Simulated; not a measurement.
# ZrZn3 at 2 levels of theory: results, times and hardware

The system is a crystal of composition ZrZn3. A relaxation of cell and atoms at the r²SCAN level (8 atoms, 6×6×10 k mesh) took 5.1 min, on 1 thread of an Arm Neoverse N1.

Starting cell: 8 atoms, space group P6_3/mmc, edges of 5.847, 5.847 and 4.331 Å, angles of 90°, 90° and 120°, 16.03 Å³ per atom. Relaxations of cell and atoms, computed with an electronic-structure code. Settings: a 6×6×10 k mesh; no spin polarisation.

| Method | Basis | Relaxed volume (Å³/atom) | Gap (eV) | Wall time | Hardware |
| --- | --- | --- | --- | --- | --- |
| PBE | PAW, 420 eV | 16.45 | none | 1.9 min | 1 thread, Arm Neoverse V2 |
| r²SCAN | PAW, 500 eV | 16.01 | none | 5.1 min | 1 thread, Arm Neoverse N1 |

No cost ratio is given, since the runs differ in hardware and settings.

The r²SCAN run was launched with `dft run input.yaml --threads 1 --pin off --max-ram 2560MiB --backend cpu --events-out ev --progress --plain --runs-dir out`.

Times are wall-clock times, each measured once on a shared host, where other jobs can slow it. The program was a development build of December 2026, and later builds may differ in speed. Results belong to these settings; their convergence is not shown here.
